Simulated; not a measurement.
# C5H2FNS at 2 levels of theory: results, times and hardware

C5H2FNS (SMILES C#Cc1csnc1F) has 10 atoms, and is taken here as neutral and with spin multiplicity 1. A run at the r²SCAN-D4/def2-SVP level (126 basis functions) finished in 2.2 s, on 2 threads of an Intel Xeon at 2.7 GHz. Every run below took under ten seconds.

Neighbour distances include: N–S 1.63 Å, C–S 1.71 Å, C–F 1.33 Å, C–N 1.30 Å. Single points, computed with an electronic-structure code. Hardware for each run: 2 threads of an Intel Xeon at 2.7 GHz.
- r²SCAN-D4 (def2-SVP, 126 functions; no search from other starts): 2.2 s; energy −743.83737 hartree
- HF (STO-3G, 46 functions): 0.45 s; energy −733.02335 hartree

No ratio is drawn from the two times, since the runs differ in settings.

The r²SCAN-D4/def2-SVP run was launched with `dft run input.yaml --threads 2 --pin off --max-ram 4350MiB --events-out events.jsonl --progress --plain --runs-dir runs`.

Times are wall-clock times, each measured once on a shared host, where other jobs can slow it. The times of the program are those of a development build of December 2026. Unless noted, its times include a search for a lower state from other starts. The results hold for the settings shown, and need not be converged.
